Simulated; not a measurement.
# What PBE and PBE0 cost for Li12F12

Li12F12 has 24 atoms, and is taken here with a charge of −1 and with spin multiplicity 2. A run at the PBE0-D4/def2-SVP level (276 basis functions) needed 78 s, on 4 threads of an Arm Neoverse V2.

Neighbour distances: Li–F 1.78 to 2.08 Å, Li–Li 2.44 to 3.13 Å. Single points, run with an electronic-structure code. Settings: def2-SVP (276 functions); unrestricted; no search from other starts. Each run used 4 threads of an Arm Neoverse V2.
- PBE-D4 (started from an earlier run): 30 s; energy −1287.71404 hartree
- PBE0-D4: 78 s; energy −1287.75950 hartree

No ratio is drawn from the two times, since the runs differ in settings. The highest filled level lies above zero in at least one run, where the extra charge is then held only by the finite basis.

The PBE0-D4 run was launched with `dft run in.yaml --threads 4 --pin off --events-out ev --progress --plain --max-ram 6963MiB`.

Each time is the wall time of a single run on a host shared with other jobs, which makes it rough. The program was a development build of December 2026, and later builds may differ in speed. Results belong to these settings; their convergence is not shown here.
